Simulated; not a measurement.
# How long does CCSD(T) take for C3H13GaOSi?

C3H13GaOSi has 19 atoms, and is taken here as neutral and with spin multiplicity 1. A run at the CCSD(T)/def2-TZVPP level took 12 s, on one NVIDIA H100 GPU and 2 threads of an AMD EPYC 7R13 (Zen 3). Every run below took under a minute.

Neighbour distances include: Ga–O 2.03 Å, Ga–C 1.96 to 2.18 Å, Si–O 1.66 Å, Ga–H 1.89 Å. The geometry comes from a search for a transition state. Single points, computed with an electronic-structure code. Settings: def2-TZVPP. Hardware for each run: one NVIDIA H100 GPU and 2 threads of an AMD EPYC 7R13 (Zen 3).

| Method | Energy (hartree) | Dipole (D) | Wall time | Notes |
| --- | --- | --- | --- | --- |
| LDA | −2405.91109 | 0.71 | 3.7 s | also forces |
| PBE-D4 | −2411.13079 | 0.71 | 3.6 s | also forces |
| B97M-V | −2411.35880 | 0.82 | 4.8 s | also forces |
| r²SCAN-D4 | −2411.68011 | 0.70 | 4.2 s | also forces |
| B3LYP-D4 | −2411.93614 | 0.61 | 3.6 s | also forces |
| PBE0-D4 | −2411.22452 | 0.64 | 3.9 s | also forces |
| ωB97M-V | −2411.58272 | 0.59 | 7.2 s | also forces |
| B2PLYP | −2411.11322 | – | 4.1 s |  |
| MP2 | −2409.33382 | – | 3.4 s |  |
| CCSD(T) | −2409.44183 | – | 12 s |  |

No ratio to PBE-D4 is drawn for the higher levels, because of different settings or a GPU on a shared host.

Times are wall-clock times, each measured once on a shared host, where other jobs can slow it. Other jobs may have used the GPU too. The times of the program are those of a development build of December 2026. Unless noted, its times include a search for a lower state from other starts. Results belong to these settings; their convergence is not shown here.
